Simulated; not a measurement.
# Ti3Ge2: results and run times by method

The system is a crystal of composition Ti3Ge2. A relaxation of cell and atoms at the r²SCAN level (10 atoms, 6×6×2 k mesh) finished in 85 s, on 2 threads of a virtual AMD Turin (Zen 5).

Starting cell: 10 atoms, space group P6_3/mmc, edges of 3.346, 3.346 and 16.509 Å, angles of 90°, 90° and 120°, 16.01 Å³ per atom. Relaxation of cell and atoms, run with an electronic-structure code. Settings: plane waves to 500 eV with PAW; a 6×6×2 k mesh; no spin polarisation. r²SCAN took 85 s on 2 threads of a virtual AMD Turin (Zen 5). Result: relaxed volume 18.64 Å³/atom, no gap.

Starting cell: 10 atoms, space group P6_3/mmc, edges of 3.322, 3.322 and 16.363 Å, angles of 90°, 90° and 120°, 15.64 Å³ per atom. Relaxation of cell and atoms, computed with an electronic-structure code. Settings: plane waves to 420 eV with PAW; a 6×6×2 k mesh; no spin polarisation. PBEsol took 27 s on 2 threads of an Intel Xeon 6975P-C (Granite Rapids). Result: relaxed volume 17.55 Å³/atom, no gap.

The r²SCAN run was launched with `dft run input.yaml --threads 2 --pin off --max-ram 5120MiB --backend cpu --events-out ev --progress --plain --runs-dir out`.

Times are wall-clock times, each measured once on a host shared with other jobs, which makes it rough. The times of the program are those of a development build of December 2026. The results hold for the settings shown, and need not be converged.
